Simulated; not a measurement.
# H2S3 at 4 levels of theory: results, times and hardware

H2S3 has 5 atoms, and is taken here as neutral and with spin multiplicity 3, which need not be its ground state. A run at the RPA@HF/def2-mTZVPP level (91 basis functions) finished in 5.0 s, on 2 threads of an Arm Neoverse V2. Every run below took under a minute.

Neighbour distances: S–S 2.06 Å, S–H 1.35 Å. Single points, run with an electronic-structure code. Settings: def2-TZVP (123 functions); unrestricted; no search from other starts. Hardware for each run: 4 threads of an Intel Xeon at 2.5 GHz.

| Method | Energy (hartree) | Wall time | Notes |
| --- | --- | --- | --- |
| PBE-D4 | −1195.18842 | 3.3 s | started from an earlier run |
| r²SCAN-D4 | −1195.60573 | 14 s | started from an earlier run |
| PBE0-D4 | −1195.26979 | 9.5 s |  |

No ratio to PBE-D4 is drawn for r²SCAN-D4 or PBE0-D4, because of different settings or a start from an earlier run.

Another geometry was used too. Neighbour distances: S–S 2.03 to 2.11 Å, S–H 1.34 to 1.35 Å. The geometry need not be a minimum. Single point, run with an electronic-structure code. Settings: def2-mTZVPP (91 functions); unrestricted. RPA@HF (15 frozen orbitals) took 5.0 s on 2 threads of an Arm Neoverse V2. Result: energy −1194.13052 hartree, correlation energy −0.49357 hartree.

The RPA@HF/def2-mTZVPP run was launched with `dft run in.yaml --threads 2 --pin off --events-out ev --progress --plain --max-ram 4352MiB`.

Times are wall-clock times, each measured once on a shared host, where other jobs can slow it. The times of the program are those of a development build of December 2026. Unless noted, its times include a search for a lower state from other starts. Results belong to these settings; their convergence is not shown here.
